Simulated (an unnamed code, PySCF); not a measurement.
# Timings for C4H5S: PBE, B3LYP and more

C4H5S (SMILES C#CC(C)[S-]) has 10 atoms, and is taken here with a charge of −1 and with spin multiplicity 1. A run at the B3LYP/def2-TZVP level (191 basis functions) finished in 5.3 min in PySCF, on 1 thread of an Intel Xeon at 2.5 GHz (Skylake/Cascade Lake).

Neighbour distances: C–S 1.83 Å, C–C 1.20 to 1.53 Å, C–H 1.05 to 1.10 Å. Single points with forces, computed with PySCF 2.14.0. Hardware for each run: 1 thread of an Intel Xeon at 2.5 GHz (Skylake/Cascade Lake).

| Method | Basis | Energy (hartree) | HOMO–LUMO gap (eV) | Wall time |
| --- | --- | --- | --- | --- |
| PBE | STO-3G (34 functions) | −546.67691 | 1.91 | 30 s |
| HF | def2-TZVP (191 functions) | −551.91843 | 10.14 | 3.4 min |
| B3LYP | def2-TZVP (191 functions) | −553.67527 | 4.57 | 5.3 min |
| PBE0 | pcseg-1 (99 functions) | −553.20208 | 5.31 | 94 s |

At the same numerical settings on the same kind of machine, B3LYP/def2-TZVP took about 1.6 times as long as HF/def2-TZVP. No ratio to HF/def2-TZVP is drawn for PBE0/pcseg-1, since the runs differ in settings. The highest filled level lies above zero in at least one run, where the extra charge is then held only by the finite basis.

Neighbour distances: C–S 1.83 Å, C–C 1.20 to 1.53 Å, C–H 1.05 to 1.10 Å. Single point, run with the unnamed code. Settings: def2-SVPD (147 functions); no search from other starts. r²SCAN-D4 result: energy −553.23581 hartree.

The B3LYP/def2-TZVP run was launched with `OMP_NUM_THREADS=1 python run.py`.

Times are wall-clock times, each measured once on a shared host, where other jobs can slow it. Results belong to these settings; their convergence is not shown here.
